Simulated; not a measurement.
# C25: results and run times by method

The system is a supercell of composition C25 with a charge of +1 per cell. A run at the HSE06 level (25 atoms, 1×1×1 shifted k mesh) finished in 5.6 s, on one NVIDIA H100 GPU and 4 threads of an AMD EPYC 7R13 (Zen 3).

Cell: 25 atoms, edges of 5.026, 5.026 and 7.539 Å, angles of 60°, 5.39 Å³ per atom. Single points with forces, populations and analysis of states, run with an electronic-structure code. Settings: a 1×1×1 shifted k mesh; spin-polarised; symmetry off.

| Method | Basis | Gap (eV) | Largest force (eV/Å) | Net moment (μB) | Wall time | Hardware |
| --- | --- | --- | --- | --- | --- | --- |
| r²SCAN | PAW, 500 eV | 1.90 | 0.823 | 1.00 | 8.8 s | 4 threads, AMD EPYC 7R13 (Zen 3) |
| HSE06 | PAW, 420 eV | – | 0.606 | – | 5.6 s | 1 × NVIDIA H100 + 4 threads, AMD EPYC 7R13 (Zen 3) |

No ratio is drawn from the two times, since the runs differ in hardware and settings. At one k point in this cell, the results of HSE06 may be off. The forces show that the atoms are well away from equilibrium.

The HSE06 run was launched with `dft run in.yaml --threads 4 --pin off --max-ram 42750MiB --runs-dir r --events-out ev --progress --plain --backend cuda --devices 0, --max-vram 37GiB`.

Each time is the wall time of a single run on a host shared with other jobs, which makes it rough. Other jobs may have used the GPU too. The program was a development build of December 2026, and later builds may differ in speed. With spin, its times can include a search for a lower state. Gaps lie between the cell's highest filled and lowest empty level on the k mesh. The 1×1×1 mesh is coarse, and a denser one would cost more. The results hold for the settings shown, and need not be converged.
